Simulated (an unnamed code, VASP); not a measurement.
Mo3: results and run times by method

The system is a slab of composition Mo3. A run at the r²SCAN level (3 atoms, 10×10×1 k mesh) finished in 24 s in the unnamed code, on 1 thread of an Arm Neoverse V2.

Starting cell: 3 atoms, edges of 3.160, 3.160 and 15.160 Å, angles of 90°. Relaxation of the atoms, computed with VASP 6.6.1. Settings: plane waves to 520 eV with PAW (Mo_sv); a 16×16×1 k mesh; no spin polarisation; PBE with 1 MPI rank on an AMD EPYC (Zen 5). Result: no gap.

Another structure of this composition: 3 atoms, edges of 2.728, 2.728 and 19.793 Å, angles of 90°, 90° and 109.5°. Single point with forces, computed with the unnamed code. Settings: plane waves to 500 eV with PAW; a 10×10×1 k mesh; no spin polarisation. r²SCAN took 24 s on 1 thread of an Arm Neoverse V2. Result: no gap, largest force 0.009 eV/Å.

The r²SCAN run was launched with:
    dft run input.yaml --threads 1 --pin off --max-ram 3072MiB --backend cpu --events-out ev --progress --plain --runs-dir out

Each time is the wall time of a single run on a shared host, where other jobs can slow it. The times of the unnamed code are those of a development build of December 2026. Results belong to these settings; their convergence is not shown here.
